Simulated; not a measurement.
# AlGeH4: results and run times by method

AlGeH4 has 6 atoms, and is taken here with a charge of +1 and with spin multiplicity 1. A run at the CCSDT(Q)/cc-pVDZ level (65 basis functions) finished in 13 s, on 1 thread of an Arm Neoverse V1. Every run below took under a minute.

Neighbour distances: Al–Ge 2.66 Å, Ge–H 1.73 Å, Al–H 1.58 to 1.76 Å. Single points, run with an electronic-structure code. Settings: cc-pVDZ (65 functions). Hardware for each run: 1 thread of an Arm Neoverse V1.

| Method | Energy (hartree) | Correlation energy (hartree) | HOMO–LUMO gap (eV) | Wall time | Notes |
| --- | --- | --- | --- | --- | --- |
| LDA | −2317.20134 | – | – | 0.75 s |  |
| PBE | −2321.00688 | – | 2.10 | 1.3 s |  |
| r²SCAN | −2321.42061 | – | – | 3.2 s |  |
| HF | −2319.26823 | – | – | 2.0 s | unrestricted |
| B3LYP | −2321.54349 | – | – | 2.0 s |  |
| PBE0 | −2321.08496 | – | 3.95 | 2.1 s |  |
| ωB97M-V | −2321.32123 | – | 8.03 | 8.0 s |  |
| B2PLYP | −2320.92342 | – | – | 2.9 s | 19 frozen orbitals |
| RPA@PBE | −2319.56815 | −0.33663 | – | 2.8 s | 19 frozen orbitals |
| MRCISD+Q(8,8) | −2319.46404 | – | – | 17 s | frozen core |
| SC-NEVPT2(8,8) | −2319.42644 | – | – | 15 s | frozen core |
| CCSD(T) | −2319.46354 | −0.19531 | – | 1.7 s | 19 frozen orbitals |
| BCCD(T) | −2319.46356 | −0.19533 | – | 1.6 s | 19 frozen orbitals |
| CCSDT(Q) | −2319.46480 | −0.19657 | – | 13 s | 19 frozen orbitals |

On like hardware and at like settings, SC-NEVPT2(8,8) took about 12 times as long as PBE, CCSD(T) about 1.3 times and CCSDT(Q) about 10 times. CCSDT(Q) lies 1.26 millihartree below CCSD(T).

The CCSDT(Q) run was launched with `dft run in.yaml --threads 1 --pin off --events-out ev --progress --plain --max-ram 2393MiB`.

Times are wall-clock times, each measured once on a host shared with other jobs, which makes it rough. The times of the program are those of a development build of December 2026. Unless noted, its times include a search for a lower state from other starts. The results hold for the settings shown, and need not be converged.
